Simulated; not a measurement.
What PBE and r²SCAN cost for HfSb2

The system is a crystal of composition HfSb2. A relaxation of cell and atoms at the r²SCAN level (3 atoms, 4×4×4 k mesh) needed 19 s, on 1 thread of a virtual AMD Turin (Zen 5). Every run below took under a minute.

Starting cell: 3 atoms, space group Fm-3m, edges of 4.666 Å, angles of 60°, 23.95 Å³ per atom. Relaxations of cell and atoms, computed with an electronic-structure code. Settings: a 4×4×4 k mesh; no spin polarisation.

Method  Basis        Relaxed volume (Å³/atom)  Gap (eV)  Wall time  Hardware
PBE     PAW, 420 eV  28.48                     none      9.5 s      1 thread, Arm Neoverse V1
r²SCAN  PAW, 500 eV  28.03                     none      19 s       1 thread, virtual AMD Turin (Zen 5)

No cost ratio is given, since the runs differ in hardware and settings.

The r²SCAN run was launched with:
    dft run input.yaml --threads 1 --pin off --max-ram 3072MiB --backend cpu --events-out ev --progress --plain --runs-dir out

Times are wall-clock times, each measured once on a shared host, where other jobs can slow it. The program was a development build of December 2026, and later builds may differ in speed. Results belong to these settings; their convergence is not shown here.
